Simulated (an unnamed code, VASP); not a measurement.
# Timings for ScCu3As2: r²SCAN

The system is a crystal of composition ScCu3As2. A relaxation of cell and atoms at the r²SCAN+rVV10 level (6 atoms, 6×6×6 k mesh) took 2.4 min in the unnamed code, on 2 threads of an AMD EPYC 7R13 (Zen 3).

Starting cell: 6 atoms, space group Imm2, edges of 5.044 Å, angles of 123.4°, 114.1° and 92.4°, 15.27 Å³ per atom. Relaxation of cell and atoms, run with the unnamed code. Settings: plane waves to 500 eV with PAW; a 6×6×6 k mesh; no spin polarisation. r²SCAN+rVV10 took 2.4 min on 2 threads of an AMD EPYC 7R13 (Zen 3). Result: relaxed volume 15.45 Å³/atom, no gap.

The cell is the same as at the start above. Single point with forces, stress and fields on a grid, computed with VASP 6.6.1. Settings: plane waves to 600 eV with PAW (As, Cu, Sc_sv); a 6×6×6 k mesh; no spin polarisation; PBEsol. Result: no gap, pressure 0.4 GPa, largest force 0.017 eV/Å.

The r²SCAN+rVV10 run was launched with `dft run input.yaml --threads 2 --pin off --max-ram 29491MiB --backend cpu --events-out ev --progress --plain --runs-dir out`.

Each time is the wall time of a single run on a shared host, where other jobs can slow it. The unnamed code was a development build of December 2026, and later builds may differ in speed. The results hold for the settings shown, and need not be converged.
